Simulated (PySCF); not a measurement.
# What CAM-B3LYP and PBE0 cost for CH2BrNS

CH2BrNS (SMILES Br.N=C=S) has 6 atoms, and is taken here as neutral and with spin multiplicity 1. An NMR calculation at the PBE0/pcSseg-2 level (206 basis functions) took 25 s in PySCF, on 1 thread of an Arm Neoverse V2. Every run below took under a minute.

Neighbour distances: C–S 1.56 Å, C–N 1.21 Å, Br–H 1.44 Å, N–H 1.01 Å. No bond of normal length joins HBr and CHNS, which come within 1.95 Å. TDDFT calculation with polarisability, run with PySCF 2.14.0 (with in-house routines). Settings: def2-SVPD (124 functions); density fitting. CAM-B3LYP (6 singlets and 2 triplets) took 13 s on 1 thread of an Arm Neoverse V2. Result: lowest singlet excitation 4.25 eV, HOMO–LUMO gap 8.50 eV.

The geometry is the same as above. NMR calculation with field gradients, run with PySCF 2.14.0 (with in-house routines). Settings: pcSseg-2 (206 functions); density fitting. PBE0 took 25 s on 1 thread of an Arm Neoverse V2. Result: mean C shielding 12.1 ppm, mean H shielding 26.48 ppm, HOMO–LUMO gap 6.18 eV.

Times are wall-clock times, each measured once on a shared host, where other jobs can slow it. Results belong to these settings; their convergence is not shown here.
